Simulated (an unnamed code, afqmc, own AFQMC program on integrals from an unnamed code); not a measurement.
ZrB: results and run times by method

ZrB has 2 atoms, and is taken here as neutral and with spin multiplicity 6, which need not be its ground state. A run at the CCSDT(Q)/def2-TZVPP level (87 basis functions) finished in 36 s in the unnamed code, on one NVIDIA H100 GPU and 1 thread of an AMD EPYC 7R13 (Zen 3).

Neighbour distances: Zr–B 2.15 Å. Single points, run with the unnamed code. Settings: core potential.

Method    Basis                       Energy (hartree)  Correlation energy (hartree)  Wall time  Hardware                                            Notes
PBE       def2-TZVPP (87 functions)   −71.64148         –                             15 s       1 thread, AMD EPYC 7R13 (Zen 3)                     unrestricted
B97M-V    def2-TZVPP (87 functions)   −71.69711         –                             28 s       1 thread, AMD EPYC 7R13 (Zen 3)                     unrestricted
r²SCAN    def2-TZVPP (87 functions)   −71.68078         –                             21 s       1 thread, AMD EPYC 7R13 (Zen 3)                     unrestricted
HF        def2-TZVPP (87 functions)   −71.04101         –                             4.2 s      1 thread, AMD EPYC 7R13 (Zen 3)                     unrestricted
B3LYP     def2-TZVPP (87 functions)   −71.68137         –                             2.7 s      1 thread, AMD EPYC 7R13 (Zen 3)                     unrestricted
PBE0      def2-TZVPP (87 functions)   −71.62091         –                             2.7 s      1 thread, AMD EPYC 7R13 (Zen 3)                     unrestricted
ωB97M-V   def2-TZVPP (87 functions)   −71.55831         –                             22 s       1 thread, AMD EPYC 7R13 (Zen 3)                     unrestricted
B2PLYP    def2-TZVPP (87 functions)   −71.47451         –                             7.0 s      1 thread, AMD EPYC 7R13 (Zen 3)                     5 frozen orbitals; unrestricted
RPA@PBE   def2-TZVPP (87 functions)   −71.30186         −0.28097                      18 s       1 thread, AMD EPYC 7R13 (Zen 3)                     5 frozen orbitals; unrestricted
CCSD(T)   def2-TZVPP (87 functions)   −71.18986         −0.14885                      26 s       1 thread, AMD EPYC 7R13 (Zen 3)                     5 frozen orbitals; unrestricted
CCSD(T)   def2-QZVPP (138 functions)  −71.19743         −0.15413                      38 s       1 × NVIDIA H100 + 2 threads, AMD EPYC 7R13 (Zen 3)  5 frozen orbitals; unrestricted
CCSDT(Q)  def2-TZVPP (87 functions)   −71.19205         −0.15104                      36 s       1 × NVIDIA H100 + 1 thread, AMD EPYC 7R13 (Zen 3)   5 frozen orbitals; unrestricted
CCSDTQ    def2-SVP (45 functions)     −71.12477         −0.13191                      51 s       1 × NVIDIA H100 + 2 threads, AMD EPYC 7R13 (Zen 3)  5 frozen orbitals; restricted open-shell

No ratio to PBE/def2-TZVPP is drawn for the higher levels, because of different hardware or settings or searches for a lower state. CCSDT(Q)/def2-TZVPP lies 2.19 millihartree below CCSD(T)/def2-TZVPP. The T1 diagnostic reaches 0.045, so coupled cluster is less dependable here than usual.

The geometry is the same as above. Single points, run with afqmc (an in-house AFQMC program). Settings: unrestricted; 7 correlated electrons; integrals made beforehand.

Method    Basis                      Energy (hartree)  Hardware                                            Notes
AFQMC/HF  def2-SVP (45 functions)    −71.11641         1 thread, Arm Neoverse V1                           phaseless, with the HF trial state; statistical error 1.62 millihartree
AFQMC/HF  def2-TZVPP (87 functions)  −71.17740         1 × NVIDIA H100 + 2 threads, AMD EPYC 7R13 (Zen 3)  phaseless, with the HF trial state; statistical error 0.78 millihartree

The CCSDT(Q)/def2-TZVPP run was launched with:
    dft run in.yaml --threads 1 --pin off --events-out ev --progress --plain --max-ram 24576MiB --backend cuda --devices 0, --max-vram 18GiB

Each time is the wall time of a single run on a host shared with other jobs, which makes it rough. Other jobs may have used the GPU too. The unnamed code was a development build of December 2026, and later builds may differ in speed. Unless noted, its times include a search for a lower state from other starts. The results hold for the settings shown, and need not be converged.
